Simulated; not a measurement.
# C18H8N6S8 at 2 levels of theory: results, times and hardware

C18H8N6S8 has 40 atoms, and is taken here with a charge of −1 and with spin multiplicity 2. A run at the PBE0-D4/def2-SVP level (520 basis functions) needed 18 s, on one NVIDIA H100 GPU and 2 threads of an AMD EPYC 7R13 (Zen 3). Every run below took under a minute.

Neighbour distances include: C–S 1.74 to 1.78 Å, C–N 1.32 to 1.36 Å, C–C 1.39 to 1.44 Å, S–H 1.36 Å. Single points, computed with an electronic-structure code. Settings: def2-SVP (520 functions); unrestricted; no search from other starts; density fitting. Hardware for each run: one NVIDIA H100 GPU and 2 threads of an AMD EPYC 7R13 (Zen 3).

| Method | Energy (hartree) | Wall time | Notes |
| --- | --- | --- | --- |
| PBE-D4 | −4200.68336 | 8.5 s | started from an earlier run |
| PBE0-D4 | −4200.91992 | 18 s |  |

No cost ratio is given, since the runs differ in settings.

The PBE0-D4 run was launched with `dft run in.yaml --threads 2 --pin off --events-out ev --progress --plain --max-ram 32768MiB --backend cuda --devices 0, --max-vram 18GiB`.

Each time is the wall time of a single run on a shared host, where other jobs can slow it. Other jobs may have used the GPU too. The program was a development build of December 2026, and later builds may differ in speed. Results belong to these settings; their convergence is not shown here.
